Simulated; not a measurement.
# C3Si6 at 6 levels of theory: results, times and hardware

C3Si6 has 9 atoms, and is taken here as neutral and with spin multiplicity 1. A run at the CCSD(T)/def2-SVP level (150 basis functions) took 28 s, on 4 threads of an Arm Neoverse V1, building on an earlier run. Every run below took under a minute.

Neighbour distances: Si–Si 2.25 to 2.72 Å, Si–C 1.81 to 1.96 Å, C–C 1.26 Å. Single points, computed with an electronic-structure code. Settings: no search from other starts; started from an earlier run. Each run used 4 threads of an Arm Neoverse V1.

| Method | Basis | Energy (hartree) | Correlation energy (hartree) | HOMO–LUMO gap (eV) | Dipole (D) | Wall time | Notes |
| --- | --- | --- | --- | --- | --- | --- | --- |
| PBE-D4 | def2-TZVP (315 functions) | −1850.18384 | – | 0.76 | 1.33 | 8.5 s | also forces |
| revPBE-D4 | def2-TZVP (315 functions) | −1850.84659 | – | 0.77 | – | 7.0 s |  |
| r²SCAN-D4 | def2-TZVP (315 functions) | −1850.93646 | – | 0.87 | – | 16 s |  |
| CAM-B3LYP-D4 | def2-TZVP (315 functions) | −1851.07835 | – | 3.72 | – | 22 s |  |
| PBE0-D4 | def2-TZVP (315 functions) | −1850.30432 | – | 1.99 | – | 16 s |  |
| CCSD(T) | def2-SVP (150 functions) | −1847.26939 | −1.02219 | – | – | 28 s | 33 frozen orbitals |

No ratio to PBE-D4/def2-TZVP is drawn for the higher levels, since the runs differ in settings.

The CCSD(T)/def2-SVP run was launched with `dft run in.yaml --threads 4 --pin off --events-out ev --progress --plain --max-ram 4787MiB`.

Each time is the wall time of a single run on a shared host, where other jobs can slow it. The program was a development build of December 2026, and later builds may differ in speed. Results belong to these settings; their convergence is not shown here.
